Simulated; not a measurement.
# How long does r²SCAN take for ZrTiN?

The system is a crystal of composition ZrTiN. A run at the r²SCAN level (3 atoms, 14×14×12 k mesh) took 2.4 min, on 1 thread of an Intel Xeon at 2.5 GHz (Skylake/Cascade Lake). Every run below took under five minutes.

Cell: 3 atoms, space group P4/mmm, edges of 3.257, 3.257 and 4.065 Å, angles of 90°, 14.38 Å³ per atom. Single points with forces, stress, bands on a path, DOS, Bader charges, populations and fields on a grid, computed with an electronic-structure code. Settings: a 14×14×12 k mesh; no spin polarisation. Each run used 1 thread of an Intel Xeon at 2.5 GHz (Skylake/Cascade Lake).

| Method | Basis | Gap (eV) | Pressure (GPa) | Wall time |
| --- | --- | --- | --- | --- |
| PBE | PAW, 420 eV | none | 0.0 | 1.9 min |
| PBEsol | PAW, 420 eV | none | −5.7 | 1.7 min |
| r²SCAN | PAW, 500 eV | none | −1.2 | 2.4 min |

No ratio to PBE is drawn for r²SCAN, since the runs differ in settings.

The r²SCAN run was launched with `dft run input.yaml --threads 1 --pin off --max-ram 2560MiB --backend cpu --events-out ev --progress --plain --runs-dir out`.

Each time is the wall time of a single run on a shared host, where other jobs can slow it. The times of the program are those of a development build of December 2026. The results hold for the settings shown, and need not be converged.
